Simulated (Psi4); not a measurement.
# How long does B2PLYP take for CH5OSi?

CH5OSi (SMILES CO[SiH2]) has 8 atoms, and is taken here as neutral and with spin multiplicity 4, which need not be its ground state. A run at the B2PLYP/6-311+G** level (104 basis functions) finished in 2.2 min in Psi4, on 1 thread of an Intel Xeon at 2.7 GHz. Every run below took under five minutes.

Neighbour distances: Si–O 1.64 Å, C–O 1.41 Å, Si–H 1.49 to 1.50 Å, C–H 1.09 to 1.10 Å. Single points, run with Psi4 1.11. Settings: 6-311+G** (104 functions); unrestricted.
- ωB97M-V: 3.8 min on 1 thread of an AMD EPYC 9R45 (Zen 5); energy −405.48596 hartree, dipole 4.07 D
- B2PLYP (7 frozen orbitals; density fitting for correlation): 2.2 min on 1 thread of an Intel Xeon at 2.7 GHz; energy −405.32897 hartree

No ratio is drawn from the two times, since the runs differ in hardware and settings.

The B2PLYP run was launched with `python calc.py`.

Each time is the wall time of a single run on a shared host, where other jobs can slow it. Results belong to these settings; their convergence is not shown here.
